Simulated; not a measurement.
# Timings for BSiH3OBr: LDA, CCSD(T) and more

BSiH3OBr (SMILES [SiH3]O[B]Br) has 7 atoms, and is taken here as neutral and with spin multiplicity 2. A run at the CCSD(T)/def2-TZVPP level (194 basis functions) finished in 66 s, on 4 threads of an Intel Xeon 6975P-C (Granite Rapids). Every run below took under five minutes.

Neighbour distances: B–Br 1.93 Å, Si–O 1.68 Å, B–O 1.32 Å, Si–H 1.48 Å. Single points, computed with an electronic-structure code. Settings: unrestricted. Hardware for each run: 4 threads of an Intel Xeon 6975P-C (Granite Rapids).

| Method | Basis | Energy (hartree) | Correlation energy (hartree) | Dipole (D) | Wall time | Notes |
| --- | --- | --- | --- | --- | --- | --- |
| LDA | def2-TZVPP (194 functions) | −2960.06177 | – | – | 0.90 s |  |
| BLYP-D4 | def2-TZVPP (194 functions) | −2965.63282 | – | – | 1.4 s |  |
| B97M-V | def2-TZVPP (194 functions) | −2965.07234 | – | – | 4.1 s |  |
| r²SCAN-D4 | def2-TZVPP (194 functions) | −2965.53228 | – | 1.93 | 3.0 s | also forces |
| HSE06-D4 | def2-TZVPP (194 functions) | −2965.08074 | – | – | 2.6 s |  |
| PBE0-D4 | def2-TZVPP (194 functions) | −2965.08839 | – | – | 2.3 s |  |
| r²SCANh-D4 | def2-TZVPP (194 functions) | −2965.52530 | – | – | 3.5 s |  |
| PBE-QIDH | def2-TZVPP (194 functions) | −2964.67602 | – | – | 3.3 s | 16 frozen orbitals |
| MP2 | def2-QZVPP (363 functions) | −2963.88574 | −1.05296 | – | 12 s | 16 frozen orbitals |
| RPA@PBE | def2-TZVPP (194 functions) | −2963.85525 | −1.14408 | – | 2.7 s | 16 frozen orbitals |
| CCSD(T) | def2-TZVPP (194 functions) | −2963.52740 | −0.75827 | – | 66 s | 16 frozen orbitals |

No ratio to LDA/def2-TZVPP is drawn for the higher levels, because of different settings or searches for a lower state.

The CCSD(T)/def2-TZVPP run was launched with `dft run in.yaml --threads 4 --pin off --events-out ev --progress --plain --max-ram 10444MiB`.

Times are wall-clock times, each measured once on a host shared with other jobs, which makes it rough. The times of the program are those of a development build of December 2026. Unless noted, its times include a search for a lower state from other starts. Results belong to these settings; their convergence is not shown here.
